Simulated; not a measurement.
# C4H6Zn: results and run times by method

C4H6Zn has 11 atoms, and is taken here as neutral and with spin multiplicity 1. A run at the CCSD(T)/def2-TZVPP level (272 basis functions) needed 18 s, on one NVIDIA H100 GPU and 2 threads of an AMD EPYC 7R13 (Zen 3). Every run below took under a minute.

Neighbour distances: C–C 1.30 to 1.50 Å, C–H 1.09 Å. No bond of normal length joins C4H6 and Zn, which come within 3.41 Å. Single points, run with an electronic-structure code. Each run used one NVIDIA H100 GPU and 2 threads of an AMD EPYC 7R13 (Zen 3).

| Method | Basis | Energy (hartree) | Correlation energy (hartree) | HOMO–LUMO gap (eV) | Dipole (D) | Wall time | Notes |
| --- | --- | --- | --- | --- | --- | --- | --- |
| PBE-D4 | def2-TZVPP (272 functions) | −1934.95459 | – | 4.47 | 0.69 | 21 s | also forces |
| r²SCAN-D4 | def2-TZVPP (272 functions) | −1935.30893 | – | 4.95 | 0.76 | 24 s | also forces |
| PBE0-D4 | def2-TZVPP (272 functions) | −1934.98599 | – | 5.84 | – | 18 s |  |
| ωB97M-V | def2-TZVPP (272 functions) | −1935.24757 | – | 9.36 | 0.65 | 19 s | also forces |
| ωB97X-V | def2-TZVPP (272 functions) | −1935.20130 | – | 9.56 | – | 17 s |  |
| B2PLYP | def2-TZVPP (272 functions) | −1935.00094 | – | – | – | 32 s | 13 frozen orbitals |
| MP2 | def2-QZVPP (508 functions) | −1934.03345 | −1.22161 | – | – | 27 s | 13 frozen orbitals |
| CCSD(T) | def2-TZVPP (272 functions) | −1933.95004 | −1.18516 | – | – | 18 s | 13 frozen orbitals |

No ratio to PBE-D4/def2-TZVPP is drawn for the higher levels, because of different settings or a GPU on a shared host. A busy host probably lengthened these runs.

The CCSD(T)/def2-TZVPP run was launched with `dft run in.yaml --threads 2 --pin off --events-out ev --progress --plain --max-ram 32768MiB --backend cuda --devices 0, --max-vram 18GiB`.

Times are wall-clock times, each measured once on a shared host, where other jobs can slow it. Other jobs may have used the GPU too. The program was a development build of December 2026, and later builds may differ in speed. Unless noted, its times include a search for a lower state from other starts. Results belong to these settings; their convergence is not shown here.
